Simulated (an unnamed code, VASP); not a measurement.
# The cost of calculations on Ge8H2

The system is a slab of composition Ge8H2. A relaxation of the atoms at the r²SCAN level (10 atoms, 9×9×1 k mesh) took 71 s in the unnamed code, on 2 threads of an Intel Xeon 6975P-C (Granite Rapids).

Starting cell: 10 atoms, edges of 4.013, 4.013 and 27.809 Å, angles of 90°, 90° and 120°. Relaxation of the atoms, run with the unnamed code. Settings: plane waves to 500 eV with PAW; a 9×9×1 k mesh; no spin polarisation. r²SCAN took 71 s on 2 threads of an Intel Xeon 6975P-C (Granite Rapids). Result: gap 0.68 eV.

Another structure of this composition, at the start: 10 atoms, edges of 4.001, 4.001 and 25.737 Å, angles of 90°, 90° and 120°. Relaxation of the atoms, run with VASP 6.6.1. Settings: plane waves to 520 eV with PAW (Ge_d, H); a 6×6×1 k mesh; no spin polarisation; RPBE. Result: gap 0.62 eV.

The r²SCAN run was launched with `dft run input.yaml --threads 2 --pin off --max-ram 5120MiB --backend cpu --events-out ev --progress --plain --runs-dir out`.

Each time is the wall time of a single run on a shared host, where other jobs can slow it. The times of the unnamed code are those of a development build of December 2026. Gaps lie between the cell's highest filled and lowest empty level on the k mesh. The results hold for the settings shown, and need not be converged.
